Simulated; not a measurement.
Timings for MoSi95C96: PBEsol and HSE06

The system is a supercell of composition MoSi95C96 with a charge of −1 per cell. A run at the HSE06 level (192 atoms, 1×1×1 shifted k mesh) needed 3.6 min, on one NVIDIA GB200 GPU and 8 threads of an Arm Neoverse V2. Every run below took under five minutes.

Cell: 192 atoms, edges of 12.312, 15.994 and 10.076 Å, angles of 90°, 10.33 Å³ per atom. Single point with forces, populations and analysis of states, run with an electronic-structure code. Settings: plane waves to 420 eV with PAW; a 1×1×1 shifted k mesh; spin-polarised; symmetry off; total moment held. HSE06 took 3.6 min on one NVIDIA GB200 GPU and 8 threads of an Arm Neoverse V2. Result: largest force 0.450 eV/Å.

At one k point in this cell, the results of HSE06 may be off.

Starting cell: 192 atoms, edges of 12.312, 15.994 and 10.076 Å, angles of 90°, 10.33 Å³ per atom. Its atoms' positions may differ from those above. Relaxation of the atoms, computed with an electronic-structure code. Further output: populations. Settings: plane waves to 420 eV with PAW; a 1×1×1 shifted k mesh; spin-polarised; symmetry off. PBEsol took 13 s on one NVIDIA GB200 GPU and 8 threads of an Arm Neoverse V2. Result: gap 0.16 eV, net moment 3.00 μB.

The HSE06 run was launched with:
    dft run in.yaml --threads 8 --pin off --max-ram 118750MiB --runs-dir r --events-out ev --progress --plain --backend cuda --devices 0, --max-vram 170GiB

Times are wall-clock times, each measured once on a shared host, where other jobs can slow it. Other jobs may have used the GPU too. The times of the program are those of a development build of December 2026. With spin, its times can include a search for a lower state. Gaps lie between the cell's highest filled and lowest empty level on the k mesh. The results hold for the settings shown, and need not be converged.
